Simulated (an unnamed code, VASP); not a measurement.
# The cost of calculations on In16P16F

The system is a supercell of composition In16P16F. A run at the HSE06 level (33 atoms, 1×1×1 shifted k mesh) took 74 s in the unnamed code, on 8 threads of an Intel Xeon 6975P-C (Granite Rapids), building on an earlier run.

Cell: 33 atoms, edges of 10.233 Å, angles of 109.5°, 25.00 Å³ per atom. Single points with forces, computed with the unnamed code. Settings: a 1×1×1 shifted k mesh; spin-polarised; total moment held. Each one ran with 8 threads of an Intel Xeon 6975P-C (Granite Rapids).
- PBE (plane waves to 550 eV with PAW (an earlier set)): 9.3 s; gap 0.08 eV, largest force 0.012 eV/Å, net moment 1.00 μB
- r²SCAN (plane waves to 500 eV with PAW (an earlier set)): 13 s; gap 0.12 eV, largest force 0.231 eV/Å, net moment 1.00 μB
- HSE06 (plane waves to 420 eV with PAW (an earlier set); started from an earlier run; also populations, field gradients and analysis of states): 74 s; gap 0.42 eV, largest force 0.318 eV/Å, net moment 1.00 μB

No ratio to PBE is drawn for r²SCAN or HSE06, since the runs differ in settings. At one k point in this cell, the results of HSE06 may be off.

Cell: 33 atoms, edges of 10.233 Å, angles of 109.5°, 25.00 Å³ per atom. Its atoms' positions may differ from those above. Single points with forces, stress and populations, run with VASP 6.6.1. Settings: plane waves to 520 eV with PAW (F, In_d, P); a 1×1×1 k mesh; spin-polarised; total moment held.
- PBE: pressure 2.1 GPa, largest force 0.017 eV/Å, net moment 1.00 μB
- PBE0 (PRECFOCK = Fast): pressure −0.3 GPa, largest force 0.115 eV/Å, net moment 1.00 μB

The HSE06 run was launched with `dft run input.yaml --threads 8 --pin off --max-ram 18841MiB --backend cpu --events-out ev --progress --plain --runs-dir out`.

Times are wall-clock times, each measured once on a host shared with other jobs, which makes it rough. The times of the unnamed code are those of a development build of December 2026. With spin, its times can include a search for a lower state. Gaps lie between the cell's highest filled and lowest empty level on the k mesh. The 1×1×1 mesh is coarse, and a denser one would cost more. The results hold for the settings shown, and need not be converged.
